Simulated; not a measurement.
# The cost of calculations on SiO2

The system is a crystal of composition SiO2. A relaxation of cell and atoms at the r²SCAN level (18 atoms, 6×6×6 k mesh) finished in 1.8 min, on 4 threads of an Intel Xeon 6975P-C (Granite Rapids). Every run below took under five minutes.

Starting cell: 18 atoms, space group R-3, edges of 7.592 Å, angles of 110.7°, 17.80 Å³ per atom. Relaxations of cell and atoms, computed with an electronic-structure code. Settings: a 6×6×6 k mesh; no spin polarisation.

| Method | Basis | Relaxed volume (Å³/atom) | Gap (eV) | Wall time | Hardware | Notes |
| --- | --- | --- | --- | --- | --- | --- |
| PBE | PAW, 420 eV | 18.72 | 5.59 | 3.7 min | 4 threads, Arm Neoverse V1 |  |
| PBEsol | PAW, 420 eV | 18.13 | 5.70 | 2.4 min | 4 threads, Arm Neoverse V1 |  |
| r²SCAN | PAW, 500 eV | 17.89 | 6.44 | 1.8 min | 4 threads, Intel Xeon 6975P-C (Granite Rapids) | also fields on a grid |

No ratio to PBE is drawn for r²SCAN, since the runs differ in hardware and settings.

The r²SCAN run was launched with `dft run input.yaml --threads 4 --pin off --max-ram 10240MiB --backend cpu --events-out ev --progress --plain --runs-dir out`.

Times are wall-clock times, each measured once on a shared host, where other jobs can slow it. The times of the program are those of a development build of December 2026. Gaps are read on the k mesh, which can miss the band edges. The results hold for the settings shown, and need not be converged.
